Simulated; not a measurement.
How long does CCSD(T) take for C2H6AsN?

C2H6AsN (SMILES CN1C[AsH]1) has 10 atoms, and is taken here as neutral and with spin multiplicity 1. A run at the CCSD(T)/def2-TZVPP level (225 basis functions) took 87 s, on 4 threads of an Arm Neoverse V2.

Neighbour distances include: As–N 1.91 Å, C–As 1.97 Å, C–N 1.42 to 1.44 Å, As–H 1.54 Å. Single points, computed with an electronic-structure code. Each run used 4 threads of an Arm Neoverse V2.

Method     Basis                       Energy (hartree)  Correlation energy (hartree)  HOMO–LUMO gap (eV)  Dipole (D)  Wall time  Notes
PBE-D4     def2-TZVPP (225 functions)  −2369.95431       –                             4.10                1.14        1.8 s      also forces
r²SCAN-D4  def2-TZVPP (225 functions)  −2370.36849       –                             4.50                1.28        3.5 s      also forces
B3LYP-D4   def2-TZVPP (225 functions)  −2370.51394       –                             5.70                1.17        3.0 s      also forces
PBE0-D4    def2-TZVPP (225 functions)  −2370.02869       –                             6.15                –           2.0 s
ωB97X-V    def2-TZVPP (225 functions)  −2370.20656       –                             10.46               –           5.5 s
B2PLYP     def2-TZVPP (225 functions)  −2369.96374       –                             –                   –           3.8 s      12 frozen orbitals
MP2        def2-QZVPP (440 functions)  −2369.07071       −1.15069                      –                   –           15 s       12 frozen orbitals
CCSD(T)    def2-TZVPP (225 functions)  −2368.76173       −0.89324                      –                   –           87 s       12 frozen orbitals

On like hardware and at like settings, r²SCAN-D4/def2-TZVPP took about 2.0 times as long as PBE-D4/def2-TZVPP, and B3LYP-D4/def2-TZVPP about 1.7 times. No ratio to PBE-D4/def2-TZVPP is drawn for the other higher levels, since the runs differ in settings.

The CCSD(T)/def2-TZVPP run was launched with:
    dft run in.yaml --threads 4 --pin off --events-out ev --progress --plain --max-ram 10444MiB

Times are wall-clock times, each measured once on a host shared with other jobs, which makes it rough. The program was a development build of December 2026, and later builds may differ in speed. Unless noted, its times include a search for a lower state from other starts. Results belong to these settings; their convergence is not shown here.
